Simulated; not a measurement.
# C6H7FO: results and run times by method

C6H7FO (SMILES O=C1C=CCC(F)C1) has 15 atoms, and is taken here as neutral and with spin multiplicity 3, which need not be its ground state. A run at the PBE0/def2-SVPD level (222 basis functions) finished in 8.4 s, on 4 threads of an Intel Xeon Platinum 8375C (Ice Lake).

Neighbour distances: C–F 1.39 Å, C–O 1.21 Å, C–C 1.35 to 1.53 Å, C–H 1.09 to 1.11 Å. Single point, computed with an electronic-structure code. Settings: def2-SVPD (222 functions); unrestricted. PBE0 took 8.4 s on 4 threads of an Intel Xeon Platinum 8375C (Ice Lake). Result: energy −407.06433 hartree.

Another geometry was used too. Neighbour distances: C–F 1.38 Å, C–O 1.21 Å, C–C 1.33 to 1.53 Å, C–H 1.08 to 1.10 Å. Single point, computed with an electronic-structure code. Settings: def2-SVP (147 functions); unrestricted; no search from other starts. r²SCAN-D4 took 2.6 s on 4 threads of an Intel Xeon Platinum 8375C (Ice Lake). Result: energy −407.27267 hartree.

The PBE0/def2-SVPD run was launched with `dft run input.yaml --threads 4 --pin off --max-ram 7830MiB --events-out events.jsonl --progress --plain --runs-dir runs`.

Each time is the wall time of a single run on a shared host, where other jobs can slow it. The times of the program are those of a development build of December 2026. Unless noted, its times include a search for a lower state from other starts. Results belong to these settings; their convergence is not shown here.
